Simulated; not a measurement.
# Timings for Cd35PS36: PBE, HSE06 and more

The system is a supercell of composition Cd35PS36. A run at the HSE06 level (72 atoms, 1×1×1 shifted k mesh) needed 3.7 min, on one NVIDIA H100 GPU and 4 threads of an AMD EPYC 7R13 (Zen 3), building on an earlier run. Every run below took under five minutes.

Cell: 72 atoms, edges of 12.492, 12.492 and 13.535 Å, angles of 90°, 90° and 120°, 25.40 Å³ per atom. Single points with forces, run with an electronic-structure code. Settings: a 1×1×1 shifted k mesh; spin-polarised; total moment held. Each one ran with one NVIDIA H100 GPU and 4 threads of an AMD EPYC 7R13 (Zen 3).

| Method | Basis | Gap (eV) | Largest force (eV/Å) | Net moment (μB) | Wall time | Notes |
| --- | --- | --- | --- | --- | --- | --- |
| PBE | PAW (an earlier set), 420 eV | 0.82 | 0.020 | 1.00 | 24 s | started from an earlier run |
| r²SCAN | PAW (an earlier set), 500 eV | 1.27 | 0.169 | 1.00 | 37 s |  |
| HSE06 | PAW (an earlier set), 420 eV | – | 0.267 | – | 3.7 min | started from an earlier run; also populations, field gradients and analysis of states |

No ratio to PBE is drawn for r²SCAN or HSE06, since the runs differ in settings. At one k point in this cell, the results of HSE06 may be off.

Each time is the wall time of a single run on a shared host, where other jobs can slow it. Other jobs may have used the GPU too. The program was a development build of December 2026, and later builds may differ in speed. With spin, its times can include a search for a lower state. Gaps lie between the cell's highest filled and lowest empty level on the k mesh. The results hold for the settings shown, and need not be converged.
